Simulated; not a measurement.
# MgV2Mn3O10 at 2 levels of theory: results, times and hardware

The system is a periodic cell of composition MgV2Mn3O10. A run at the r²SCAN level (16 atoms, 5×5×4 k mesh) finished in 7.5 min, on 1 thread of an AMD EPYC 9R45 (Zen 5). Every run below took under ten minutes.

Cell: 16 atoms, space group P1, edges of 5.090, 5.256 and 7.592 Å, angles of 76.7°, 76° and 80.3°, 11.90 Å³ per atom. Single points with forces, stress, populations and field gradients, computed with an electronic-structure code. Settings: a 5×5×4 k mesh; spin-polarised. Each run used 1 thread of an AMD EPYC 9R45 (Zen 5).
- PBE (plane waves to 420 eV with PAW): 2.9 min; gap 0.27 eV, pressure −6.1 GPa, largest force 1.191 eV/Å, net moment 5.00 μB
- r²SCAN (plane waves to 500 eV with PAW): 7.5 min; gap 0.54 eV, pressure −9.7 GPa, largest force 1.355 eV/Å, net moment 13.00 μB

No cost ratio is given, since the runs differ in settings. The forces show that the atoms are well away from equilibrium.

The r²SCAN run was launched with `dft run input.yaml --threads 1 --pin off --max-ram 3072MiB --backend cpu --events-out ev --progress --plain --runs-dir out`.

Each time is the wall time of a single run on a shared host, where other jobs can slow it. The times of the program are those of a development build of December 2026. With spin, its times can include a search for a lower state. Gaps are read on the k mesh, which can miss the band edges. Some runs may not have reached the lowest state. The results hold for the settings shown, and need not be converged.
